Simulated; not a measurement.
# Pt36 at 3 levels of theory: results, times and hardware

The system is a slab of composition Pt36. A run at the r²SCAN level (36 atoms, 4×4×1 k mesh) finished in 11 s, on one NVIDIA H100 GPU and 4 threads of an AMD EPYC 7R13 (Zen 3). Every run below took under a minute.

Cell: 36 atoms, edges of 8.316, 8.316 and 23.290 Å, angles of 90°, 90° and 60°. Single points with forces, run with an electronic-structure code. Settings: a 4×4×1 k mesh; no spin polarisation. Hardware for each run: one NVIDIA H100 GPU and 4 threads of an AMD EPYC 7R13 (Zen 3).

| Method | Basis | Gap (eV) | Largest force (eV/Å) | Wall time |
| --- | --- | --- | --- | --- |
| PBE | PAW, 420 eV | none | 0.460 | 6.4 s |
| PBEsol | PAW, 420 eV | none | 0.242 | 6.4 s |
| r²SCAN | PAW, 500 eV | none | 0.225 | 11 s |

No ratio to PBE is drawn for r²SCAN, since the runs differ in settings.

Times are wall-clock times, each measured once on a host shared with other jobs, which makes it rough. Other jobs may have used the GPU too. The program was a development build of December 2026, and later builds may differ in speed. Results belong to these settings; their convergence is not shown here.
